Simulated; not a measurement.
# Ta3N2: results and run times by method

The system is a crystal of composition Ta3N2. A run at the r²SCAN level (5 atoms, 12×12×12 k mesh) took 69 s, on 1 thread of an Arm Neoverse V1. Every run below took under five minutes.

Cell: 5 atoms, space group Immm, edges of 5.368 Å, angles of 147.3°, 131.7° and 59.6°, 12.36 Å³ per atom. Single points with forces and stress, computed with an electronic-structure code. Settings: a 12×12×12 k mesh; no spin polarisation. Hardware for each run: 1 thread of an Arm Neoverse V1.
- PBE (plane waves to 420 eV with PAW; also bands on a path, DOS, Bader charges, populations and fields on a grid): 2.8 min; no gap, pressure 0.0 GPa, largest force 0.009 eV/Å
- r²SCAN (plane waves to 500 eV with PAW): 69 s; no gap, pressure −4.1 GPa, largest force 0.292 eV/Å

No ratio is drawn from the two times, since the runs differ in settings.

The r²SCAN run was launched with `dft run input.yaml --threads 1 --pin off --max-ram 2560MiB --backend cpu --events-out ev --progress --plain --runs-dir out`.

Each time is the wall time of a single run on a host shared with other jobs, which makes it rough. The program was a development build of December 2026, and later builds may differ in speed. Results belong to these settings; their convergence is not shown here.
